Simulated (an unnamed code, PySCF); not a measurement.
# C5H13P at 5 levels of theory: results, times and hardware

C5H13P (SMILES CCC(C)PC) has 19 atoms, and is taken here as neutral and with spin multiplicity 1. A run at the CCSD(T)/def2-SVP level (153 basis functions) took 28 s in the unnamed code, on 4 threads of an Arm Neoverse V2.

Neighbour distances: C–P 1.85 to 1.88 Å, C–C 1.52 to 1.53 Å, P–H 1.40 Å, C–H 1.09 to 1.10 Å. NMR calculations, run with PySCF 2.14.0 (with in-house routines). Settings: density fitting. Hardware for each run: 1 thread of an Arm Neoverse V2.

| Method | Basis | Mean C shielding (ppm) | Mean H shielding (ppm) | HOMO–LUMO gap (eV) | Notes |
| --- | --- | --- | --- | --- | --- |
| BLYP | cc-pVDZ (153 functions) | 165.8 | 30.39 | 5.76 |  |
| PBE0 | pcSseg-1 (174 functions) | 163.5 | 30.36 | 7.65 | also field gradients |

Another geometry was used too. Neighbour distances: C–P 1.86 to 1.88 Å, C–C 1.52 to 1.53 Å, P–H 1.43 Å, C–H 1.10 to 1.11 Å. Single points, computed with the unnamed code. Each one ran with 4 threads of an Arm Neoverse V2.

| Method | Basis | Energy (hartree) | Correlation energy (hartree) | Wall time | Notes |
| --- | --- | --- | --- | --- | --- |
| MP2 | def2-TZVPP (379 functions) | −538.77677 | −1.04812 | 9.0 s | 10 frozen orbitals |
| CCSD(T) | def2-SVP (153 functions) | −538.36723 | −0.97049 | 28 s | 10 frozen orbitals |

No ratio is drawn from the two times, since the runs differ in settings.

Neighbour distances: C–P 1.85 to 1.88 Å, C–C 1.52 to 1.53 Å, P–H 1.40 Å, C–H 1.09 to 1.10 Å. Single point, computed with the unnamed code. Settings: def2-SVP (153 functions); no search from other starts. r²SCAN-D4 took 1.7 s on 4 threads of an Arm Neoverse V2. Result: energy −539.30424 hartree.

The CCSD(T)/def2-SVP run was launched with `dft run input.yaml --threads 4 --pin off --max-ram 7830MiB --events-out events.jsonl --progress --plain --runs-dir runs`.

Times are wall-clock times, each measured once on a host shared with other jobs, which makes it rough. The times of the unnamed code are those of a development build of December 2026. Unless noted, its times include a search for a lower state from other starts. Results belong to these settings; their convergence is not shown here.
